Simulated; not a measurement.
# What PBE and r²SCAN cost for La2Cu2In

The system is a crystal of composition La2Cu2In. A run at the r²SCAN level (5 atoms, 8×8×8 k mesh) needed 3.2 min, on 1 thread of an Intel Xeon at 2.5 GHz (Skylake/Cascade Lake).

Cell: 5 atoms, space group Cmmm, edges of 7.628, 7.628 and 3.835 Å, angles of 90°, 90° and 146.3°, 24.75 Å³ per atom. Single points with forces and stress, run with an electronic-structure code. Settings: an 8×8×8 k mesh; no spin polarisation. Each one ran with 1 thread of an Intel Xeon at 2.5 GHz (Skylake/Cascade Lake).
- PBE (plane waves to 420 eV with PAW; also bands on a path, DOS, Bader charges, populations and fields on a grid): 4.8 min; no gap, pressure 0.0 GPa, largest force 0.006 eV/Å
- r²SCAN (plane waves to 500 eV with PAW): 3.2 min; no gap, pressure −0.8 GPa, largest force 0.065 eV/Å

No ratio is drawn from the two times, since the runs differ in settings.

The r²SCAN run was launched with `dft run input.yaml --threads 1 --pin off --max-ram 2560MiB --backend cpu --events-out ev --progress --plain --runs-dir out`.

Each time is the wall time of a single run on a host shared with other jobs, which makes it rough. The program was a development build of December 2026, and later builds may differ in speed. Results belong to these settings; their convergence is not shown here.
